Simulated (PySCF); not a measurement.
# What PBE0 and B3LYP cost for C2H7BGeOS2

C2H7BGeOS2 (SMILES [GeH3][O]C1CSBS1) has 14 atoms, and is taken here as neutral and with spin multiplicity 1. An NMR calculation at the B3LYP/pcSseg-1 level (192 basis functions) needed 28 s in PySCF, on 1 thread of an Arm Neoverse V2. Every run below took under a minute.

Neighbour distances include: Ge–O 1.80 Å, C–S 1.82 to 1.88 Å, B–S 1.78 to 1.79 Å, C–O 1.37 Å. NMR calculations, run with PySCF 2.14.0 (with in-house routines). Settings: pcSseg-1 (192 functions); density fitting. Hardware for each run: 1 thread of an Arm Neoverse V2.

| Method | Mean C shielding (ppm) | Mean H shielding (ppm) | HOMO–LUMO gap (eV) | Wall time | Notes |
| --- | --- | --- | --- | --- | --- |
| B3LYP | 105.6 | 26.59 | 5.74 | 28 s |  |
| PBE0 | 112.7 | 26.28 | 6.11 | 29 s | continuum solvent, water |

No ratio is drawn from the two times, since the runs differ in settings.

Each time is the wall time of a single run on a host shared with other jobs, which makes it rough. The results hold for the settings shown, and need not be converged.
